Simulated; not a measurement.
# What SVWN5 and HSE06 cost for Al2N2H6F2

Al2N2H6F2 has 12 atoms, and is taken here as neutral and with spin multiplicity 3, which need not be its ground state. A run at the HSE06-D3(BJ)/ANO-RCC-VTZP level (272 basis functions) took 5.3 min, on 4 threads of an Intel Xeon at 2.5 GHz. Every run below took under ten minutes.

Neighbour distances include: Al–Al 2.79 Å, Al–F 1.67 Å, Al–N 1.94 Å, Al–H 1.58 Å. Single points, computed with an electronic-structure code. Settings: unrestricted. Hardware for each run: 4 threads of an Intel Xeon at 2.5 GHz.

| Method | Basis | Energy (hartree) | Dipole (D) | Wall time | Notes |
| --- | --- | --- | --- | --- | --- |
| SVWN5 | cc-pVTZ-DK (272 functions) | −794.69468 | – | 42 s |  |
| HSE06-D3(BJ) | ANO-RCC-VTZP (272 functions) | −798.44731 | 0.02 | 5.3 min | also forces |
| PBE0-D3(BJ)-ATM | STO-3G (44 functions) | −786.86873 | 1.31 | 9.5 s | density fitting; also forces |

No ratio to SVWN5/cc-pVTZ-DK is drawn for HSE06-D3(BJ)/ANO-RCC-VTZP or PBE0-D3(BJ)-ATM/STO-3G, since the runs differ in settings.

The HSE06-D3(BJ)/ANO-RCC-VTZP run was launched with `dft run in.yaml --threads 4 --pin off --events-out ev --progress --plain --max-ram 11315MiB`.

Times are wall-clock times, each measured once on a shared host, where other jobs can slow it. The program was a development build of December 2026, and later builds may differ in speed. Unless noted, its times include a search for a lower state from other starts. The results hold for the settings shown, and need not be converged.
